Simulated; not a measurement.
# How long does HSE06 take for ZnSiO3?

The system is a crystal of composition ZnSiO3. A run at the HSE06 level (5 atoms, 4×4×4 k mesh) needed 13 s, on 4 threads of an Arm Neoverse N1. Every run below took under a minute.

Cell: 5 atoms, space group Pm-3m, edges of 3.499 Å, angles of 90°, 8.57 Å³ per atom. Single points with forces and stress, run with an electronic-structure code. Settings: no spin polarisation.
- PBE (plane waves to 420 eV with PAW; 8×8×8 mesh; also bands on a path): 2.8 s on 2 threads of an Arm Neoverse N1; no gap, pressure 8.5 GPa
- r²SCAN (plane waves to 500 eV with PAW; 6×6×6 mesh): 2.3 s on 4 threads of an Arm Neoverse N1; gap 0.46 eV, pressure 0.0 GPa
- HSE06 (plane waves to 420 eV with PAW; 4×4×4 mesh): 13 s on 4 threads of an Arm Neoverse N1; gap 1.51 eV, pressure −0.8 GPa
- PBE0 (plane waves to 420 eV with PAW; 4×4×4 mesh; also bands on a path and fields on a grid): 16 s on one NVIDIA H100 GPU and 2 threads of an AMD EPYC 7R13 (Zen 3); gap 2.23 eV, pressure −0.9 GPa

No ratio to PBE is drawn for r²SCAN, HSE06 or PBE0, since the runs differ in hardware and settings.

Starting cell: 5 atoms, space group Pm-3m, edges of 3.539 Å, angles of 90°, 8.86 Å³ per atom. Relaxations of cell and atoms, computed with an electronic-structure code. Settings: a 6×6×6 k mesh; no spin polarisation. Each run used 2 threads of an AMD EPYC 7R13 (Zen 3).
- PBEsol (plane waves to 420 eV with PAW): 4.3 s; relaxed volume 8.62 Å³/atom, no gap
- r²SCAN (plane waves to 500 eV with PAW): 6.8 s; relaxed volume 8.57 Å³/atom, gap 0.46 eV

No cost ratio is given, since the runs differ in settings.

The HSE06 run was launched with `dft run input.yaml --threads 4 --pin off --max-ram 4608MiB --backend cpu --events-out ev --progress --plain --runs-dir out`.

Each time is the wall time of a single run on a host shared with other jobs, which makes it rough. Other jobs may have used the GPU too. The program was a development build of December 2026, and later builds may differ in speed. Gaps are read on the k mesh, which can miss the band edges. The results hold for the settings shown, and need not be converged.
